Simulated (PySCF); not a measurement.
# Timings for C7H6O3: PBE, B3LYP and more

C7H6O3 (SMILES O=C(O)c1ccc(O)cc1) has 16 atoms, and is taken here as neutral and with spin multiplicity 1. An NMR calculation at the B3LYP/pcSseg-1 level (200 basis functions) needed 72 s in PySCF, on 1 thread of an Intel Xeon at 2.3 GHz.

Neighbour distances: C–O 1.21 to 1.35 Å, C–C 1.38 to 1.47 Å, O–H 0.97 Å, C–H 1.08 Å. NMR calculations, run with PySCF 2.14.0 (with in-house routines). Settings: pcSseg-1 (200 functions); density fitting. Each one ran with 1 thread of an Intel Xeon at 2.3 GHz.
- PBE: 97 s; mean C shielding 45.3 ppm, mean H shielding 24.84 ppm, HOMO–LUMO gap 3.92 eV
- B3LYP: 72 s; mean C shielding 41.1 ppm, mean H shielding 24.97 ppm, HOMO–LUMO gap 5.41 eV
- PBE0 (also fields on a grid): 87 s; mean C shielding 46.9 ppm, mean H shielding 24.74 ppm, HOMO–LUMO gap 5.81 eV

No ratio to PBE is drawn for B3LYP or PBE0, because of different settings or possibly different loads on the hosts. A busy host probably lengthened the runs of PBE, B3LYP and PBE0.

Each time is the wall time of a single run on a host shared with other jobs, which makes it rough. Results belong to these settings; their convergence is not shown here.
